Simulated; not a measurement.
# What PBE and CCSDT(Q) cost for CHOSi

CHOSi has 4 atoms, and is taken here with a charge of +1 and with spin multiplicity 1. A run at the CCSDT(Q)/cc-pVDZ level (51 basis functions) took 2.9 min, on 1 thread of an Arm Neoverse V1. Every run below took under five minutes.

Neighbour distances: Si–C 1.84 Å, C–O 1.14 Å, Si–H 1.52 Å. Single points, run with an electronic-structure code. Settings: cc-pVDZ (51 functions). Each run used 1 thread of an Arm Neoverse V1.

| Method | Energy (hartree) | Correlation energy (hartree) | Wall time | Notes |
| --- | --- | --- | --- | --- |
| BLYP | −403.03965 | – | 2.5 s | unrestricted |
| PBE | −402.77710 | – | 2.6 s | unrestricted |
| r²SCAN | −402.95471 | – | 16 s | unrestricted; also forces |
| HF | −401.90366 | – | 1.5 s | unrestricted |
| B3LYP | −403.06626 | – | 2.0 s | unrestricted |
| CAM-B3LYP | −403.00091 | – | 2.8 s | unrestricted |
| PBE0 | −402.79466 | – | 2.8 s | unrestricted; also forces |
| B2PLYP | −402.83051 | – | 3.4 s | 7 frozen orbitals; unrestricted |
| RPA@PBE | −402.47039 | −0.59995 | 4.6 s | 7 frozen orbitals; unrestricted |
| MRCISD+Q(8,8) | −402.31343 | – | 20 s | frozen core |
| CCSD(T) | −402.31364 | −0.40998 | 12 s | 7 frozen orbitals; unrestricted; also forces |
| CCSDT(Q) | −402.31660 | −0.41294 | 2.9 min | 7 frozen orbitals; unrestricted |

No ratio to PBE is drawn for the higher levels, because of different settings or searches for a lower state. ⟨S²⟩ of the unrestricted determinant reaches 0.33, against 0.00 for a pure spin state. CCSDT(Q) lies 2.96 millihartree below CCSD(T). The T1 diagnostic reaches 0.073, so coupled cluster is less dependable here than usual.

The CCSDT(Q) run was launched with `dft run in.yaml --threads 1 --pin off --events-out ev --progress --plain --max-ram 2393MiB`.

Each time is the wall time of a single run on a shared host, where other jobs can slow it. The program was a development build of December 2026, and later builds may differ in speed. Unless noted, its times include a search for a lower state from other starts. Results belong to these settings; their convergence is not shown here.
